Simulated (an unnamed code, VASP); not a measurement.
# What HSE06 cost for Ga8Al8Sb16

The system is an interface cell of composition Ga8Al8Sb16. A run at the HSE06 level (32 atoms, 4×4×1 k mesh) needed 82 s in the unnamed code, on one NVIDIA GB300 GPU and 8 threads of an Arm Neoverse V2.

Cell: 32 atoms, edges of 4.354, 4.354 and 48.826 Å, angles of 90°. Single point with forces, populations and analysis of states, computed with the unnamed code. Settings: plane waves to 420 eV with PAW; a 4×4×1 k mesh; no spin polarisation. HSE06 took 82 s on one NVIDIA GB300 GPU and 8 threads of an Arm Neoverse V2. Result: gap 1.22 eV, largest force 0.051 eV/Å.

Another structure of this composition: 32 atoms, edges of 4.323, 6.113 and 34.773 Å, angles of 90°. Single point with forces, stress and fields on a grid, computed with VASP 6.6.1. Settings: plane waves to 440 eV with PAW (Al, Ga_d, Sb); a 4×3×1 k mesh; no spin polarisation. r²SCAN result: gap 0.92 eV, largest force 0.019 eV/Å.

The HSE06 run was launched with `dft run in.yaml --threads 8 --pin off --max-ram 118750MiB --runs-dir r --events-out ev --progress --plain --backend cuda --devices 0,`.

Times are wall-clock times, each measured once on a shared host, where other jobs can slow it. Other jobs may have used the GPU too. The times of the unnamed code are those of a development build of December 2026. Gaps lie between the cell's highest filled and lowest empty level on the k mesh. The results hold for the settings shown, and need not be converged.
